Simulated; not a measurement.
# The cost of calculations on B8Si

B8Si has 9 atoms, and is taken here as neutral and with spin multiplicity 1. A run at the CCSD(T)/def2-TZVP level (285 basis functions) finished in 6.1 min, on 4 threads of an Intel Xeon Platinum 8223CL, building on an earlier run. Every run below took under ten minutes.

Neighbour distances: B–Si 1.87 Å, B–B 1.52 to 1.96 Å. Single points, run with an electronic-structure code. Settings: def2-TZVP (285 functions); no search from other starts; started from an earlier run. Hardware for each run: 4 threads of an Intel Xeon Platinum 8223CL.

| Method | Energy (hartree) | Correlation energy (hartree) | HOMO–LUMO gap (eV) | Dipole (D) | Wall time | Notes |
| --- | --- | --- | --- | --- | --- | --- |
| PBE-D4 | −487.64508 | – | 0.79 | 2.02 | 3.8 s | also forces |
| r²SCAN-D4 | −487.92898 | – | 0.93 | – | 4.9 s |  |
| HSE06-D4 | −487.66452 | – | 1.42 | – | 4.8 s |  |
| PBE0-D4 | −487.68355 | – | 2.14 | – | 6.0 s |  |
| ωB97X-V | −487.93840 | – | 5.73 | – | 12 s |  |
| CCSD(T) | −487.05984 | −0.97046 | – | – | 6.1 min | 13 frozen orbitals |

No ratio to PBE-D4 is drawn for the higher levels, since the runs differ in settings.

The CCSD(T) run was launched with `dft run in.yaml --threads 4 --pin off --events-out ev --progress --plain --max-ram 8704MiB`.

Times are wall-clock times, each measured once on a shared host, where other jobs can slow it. The program was a development build of December 2026, and later builds may differ in speed. The results hold for the settings shown, and need not be converged.
